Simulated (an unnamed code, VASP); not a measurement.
# Al28: results and run times by method

The system is a slab of composition Al28. A run at the r²SCAN level (28 atoms, 3×3×1 k mesh) needed 26 min in VASP, with 1 MPI rank on an AMD EPYC 9R45 (Zen 5).

Starting cell: 28 atoms, edges of 7.236, 7.236 and 26.677 Å, angles of 90°, 90° and 120°. Relaxation of the atoms, run with the unnamed code. Settings: plane waves to 420 eV with PAW (an earlier set); a 6×6×1 k mesh; no spin polarisation; PBE-D3(BJ). Result: no gap.

Another structure of this composition: 28 atoms, edges of 8.591, 8.591 and 15.050 Å, angles of 90°. Single point with forces and stress, run with VASP 6.6.1. Settings: plane waves to 520 eV with PAW (Al); a 3×3×1 k mesh; no spin polarisation. r²SCAN took 26 min with 1 MPI rank on an AMD EPYC 9R45 (Zen 5). Result: no gap, largest force 0.090 eV/Å.

The time of r²SCAN includes a first step with PBE, which took 5.1 min.

Each step of the r²SCAN run was launched with `mpirun -np 1 vasp_std > vasp.out`.

Times are wall-clock times, each measured once on a host shared with other jobs, which makes it rough. The unnamed code was a development build of December 2026. The results hold for the settings shown, and need not be converged.
